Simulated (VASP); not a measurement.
# Timings for UTiNb2O10: PBE and r²SCAN

The system is a periodic cell of composition UTiNb2O10. A run at the r²SCAN level (28 atoms, 4×4×4 k mesh) finished in 73 min in VASP, with 4 MPI ranks on an Intel Xeon Platinum 8559C (Emerald Rapids).

Cell: 28 atoms, space group Fddd, edges of 10.197, 8.798 and 7.285 Å, angles of 78.1°, 57.6° and 44.3°, 13.14 Å³ per atom. Single points with forces and stress, run with VASP 6.6.1. Settings: plane waves to 800 eV with PAW (Nb_sv, O, Ti_sv, U); a 4×4×4 k mesh; no spin polarisation.

| Method | Gap (eV) | Pressure (GPa) | Largest force (eV/Å) | Wall time | Hardware | Notes |
| --- | --- | --- | --- | --- | --- | --- |
| PBE | 1.71 | 5.0 | 0.492 | 61 min | 4 MPI ranks, Intel Xeon Platinum 8259CL (Cascade Lake) |  |
| r²SCAN | 1.94 | 1.0 | 0.186 | 73 min | 4 MPI ranks, Intel Xeon Platinum 8559C (Emerald Rapids) | also field gradients |

No cost ratio is given, since the runs differ in hardware and settings. The gap is 0.23 eV wider with r²SCAN than with PBE. The time of r²SCAN includes a first step with PBE, which took 29 min.

Each step of the r²SCAN run was launched with `mpirun -np 4 vasp_std > vasp.out`.

Each time is the wall time of a single run on a host shared with other jobs, which makes it rough. Gaps are read on the k mesh, which can miss the band edges. Results belong to these settings; their convergence is not shown here.
